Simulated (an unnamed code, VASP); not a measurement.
# Timings for ZnTlI3: r²SCAN

The system is a crystal of composition ZnTlI3. A relaxation of cell and atoms at the r²SCAN+rVV10 level (5 atoms, 4×4×4 k mesh) needed 11 min in VASP, with 1 MPI rank on an Intel Xeon.

Starting cell: 5 atoms, space group Pm-3m, edges of 5.544 Å, angles of 90°, 34.08 Å³ per atom. Relaxation of cell and atoms, computed with VASP 6.6.1. Settings: plane waves to 550 eV with PAW (I, Tl_d, Zn); a 4×4×4 k mesh; no spin polarisation. r²SCAN+rVV10 took 11 min with 1 MPI rank on an Intel Xeon. Result: relaxed volume 35.13 Å³/atom, no gap.

The time of r²SCAN+rVV10 includes a first relaxation with PBE, which took 1.9 min.

Starting cell: 20 atoms, space group P1, edges of 7.812, 7.825 and 11.109 Å, angles of 90.6°, 90.5° and 91°, 33.95 Å³ per atom. Relaxation of cell and atoms, run with the unnamed code. Settings: plane waves to 420 eV with PAW; a 2×2×2 k mesh; no spin polarisation; PBEsol, on one NVIDIA H100 GPU and 2 threads of an AMD EPYC 7R13 (Zen 3). Result: relaxed volume 42.04 Å³/atom, gap 2.67 eV.

Each step of the r²SCAN+rVV10 run was launched with `mpirun -np 1 vasp_std > vasp.out`.

Each time is the wall time of a single run on a host shared with other jobs, which makes it rough. The unnamed code was a development build of December 2026. Gaps are read on the k mesh, which can miss the band edges. The results hold for the settings shown, and need not be converged.
